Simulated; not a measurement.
What PBE and CCSD(T) cost for BeNH3

BeNH3 has 5 atoms, and is taken here as neutral and with spin multiplicity 1. A run at the CCSD(T)/def2-QZVPP level (183 basis functions) needed 15 s, on 1 thread of an Arm Neoverse V1. Every run below took under a minute.

Neighbour distances: Be–N 1.50 Å, N–H 1.01 Å, Be–H 1.34 Å. Single points, computed with an electronic-structure code. Settings: def2-QZVPP (183 functions). Hardware for each run: 1 thread of an Arm Neoverse V1.

Method   Energy (hartree)  Correlation energy (hartree)  HOMO–LUMO gap (eV)  Wall time  Notes
BLYP     −71.33584         –                             –                   2.0 s
PBE      −71.25178         –                             5.30                1.7 s
B97M-V   −71.37455         –                             –                   7.5 s
r²SCAN   −71.31260         –                             –                   3.5 s
HF       −70.89255         –                             –                   2.0 s      unrestricted
B3LYP    −71.37538         –                             –                   2.4 s
PBE0     −71.26210         –                             7.43                2.1 s
ωB97M-V  −71.32217         –                             11.04               7.0 s
B2PLYP   −71.30139         –                             –                   5.5 s      2 frozen orbitals
CCSD(T)  −71.20656         −0.31400                      –                   15 s       2 frozen orbitals

With matching settings and hardware, ωB97M-V took about 4.2 times as long as PBE, B2PLYP about 3.3 times and CCSD(T) about 8.9 times.

The CCSD(T) run was launched with:
    dft run in.yaml --threads 1 --pin off --events-out ev --progress --plain --max-ram 2393MiB

Times are wall-clock times, each measured once on a host shared with other jobs, which makes it rough. The times of the program are those of a development build of December 2026. Unless noted, its times include a search for a lower state from other starts. Results belong to these settings; their convergence is not shown here.
